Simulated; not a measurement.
# How long does CCSD(T) take for C3H3BrN2?

C3H3BrN2 (SMILES Brc1ncc[nH]1) has 9 atoms, and is taken here as neutral and with spin multiplicity 1. A run at the CCSD(T)/def2-SVP level (117 basis functions) finished in 28 s, on 2 threads of an Arm Neoverse V1. Every run below took under a minute.

Neighbour distances include: C–Br 1.88 Å, C–N 1.31 to 1.38 Å, C–C 1.39 Å, N–H 1.02 Å. Single points, run with an electronic-structure code. Each one ran with 2 threads of an Arm Neoverse V1.
- MP2 (def2-TZVPP, 245 functions; 14 frozen orbitals): 10 s; energy −2797.87904 hartree, correlation energy −1.15301 hartree
- CCSD(T) (def2-SVP, 117 functions; 14 frozen orbitals): 28 s; energy −2797.16111 hartree, correlation energy −1.00448 hartree

No cost ratio is given, since the runs differ in settings.

Another geometry was used too. Neighbour distances include: C–Br 1.86 Å, C–N 1.30 to 1.37 Å, C–C 1.36 Å, N–H 1.01 Å. Single point, run with an electronic-structure code. Settings: def2-SVP (117 functions); no search from other starts. r²SCAN-D4 took 3.3 s on 2 threads of an Arm Neoverse V1. Result: energy −2799.16347 hartree, HOMO–LUMO gap 5.44 eV.

The CCSD(T)/def2-SVP run was launched with `dft run input.yaml --threads 2 --pin off --max-ram 5220MiB --events-out events.jsonl --progress --plain --runs-dir runs`.

Times are wall-clock times, each measured once on a shared host, where other jobs can slow it. The times of the program are those of a development build of December 2026. Unless noted, its times include a search for a lower state from other starts. The results hold for the settings shown, and need not be converged.
